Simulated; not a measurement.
# Timings for BeSi23O48: PBEsol and HSE06

The system is a supercell of composition BeSi23O48 with a charge of +1 per cell. A run at the HSE06 level (72 atoms, 1×1×1 shifted k mesh) finished in 1.8 min, on one NVIDIA GB300 GPU and 8 threads of an Arm Neoverse V2. Every run below took under five minutes.

Cell: 72 atoms, edges of 9.902, 9.902 and 10.886 Å, angles of 90°, 90° and 120°, 12.84 Å³ per atom. Single point with forces, populations and analysis of states, run with an electronic-structure code. Settings: plane waves to 420 eV with PAW; a 1×1×1 shifted k mesh; spin-polarised; symmetry off. HSE06 took 1.8 min on one NVIDIA GB300 GPU and 8 threads of an Arm Neoverse V2. Result: gap 0.96 eV, largest force 2.000 eV/Å, net moment 3.00 μB.

The forces show that the atoms are well away from equilibrium.

Starting cell: 72 atoms, edges of 9.902, 9.902 and 10.886 Å, angles of 90°, 90° and 120°, 12.84 Å³ per atom. Its atoms' positions may differ from those above. Relaxation of the atoms, run with an electronic-structure code. Further output: populations. Settings: plane waves to 420 eV with PAW; a 1×1×1 shifted k mesh; spin-polarised; symmetry off. PBEsol took 12 s on one NVIDIA GB300 GPU and 8 threads of an Arm Neoverse V2. Result: gap 0.22 eV, net moment 3.00 μB.

The HSE06 run was launched with `dft run in.yaml --threads 8 --pin off --max-ram 118750MiB --runs-dir r --events-out ev --progress --plain --backend cuda --devices 0,`.

Times are wall-clock times, each measured once on a shared host, where other jobs can slow it. Other jobs may have used the GPU too. The program was a development build of December 2026, and later builds may differ in speed. With spin, its times can include a search for a lower state. Gaps lie between the cell's highest filled and lowest empty level on the k mesh. The 1×1×1 mesh is coarse, and a denser one would cost more. The results hold for the settings shown, and need not be converged.
